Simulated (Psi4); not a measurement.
# C3H3O: results and run times by method

C3H3O (SMILES C=[C]C=O) has 7 atoms, and is taken here as neutral and with spin multiplicity 4, which need not be its ground state. A run at the MP2/6-311+G** level (106 basis functions) took 8.4 s in Psi4, on 1 thread of an Intel Xeon 6975P-C (Granite Rapids). Every run below took under ten seconds.

Neighbour distances: C–O 1.23 Å, C–C 1.28 to 1.38 Å, C–H 1.08 to 1.11 Å. Single points, computed with Psi4 1.11. Settings: 6-311+G** (106 functions); unrestricted. Each run used 1 thread of an Intel Xeon 6975P-C (Granite Rapids).

| Method | Energy (hartree) | Correlation energy (hartree) | Dipole (D) | Wall time | Notes |
| --- | --- | --- | --- | --- | --- |
| HF | −189.98171 | – | 2.57 | 4.5 s |  |
| MP2 | −190.51420 | −0.53249 | – | 8.4 s | 4 frozen orbitals |

No cost ratio is given, since the runs differ in settings.

The MP2 run was launched with `psi4 -n 1 input.in input.out`.

Times are wall-clock times, each measured once on a shared host, where other jobs can slow it. Results belong to these settings; their convergence is not shown here.
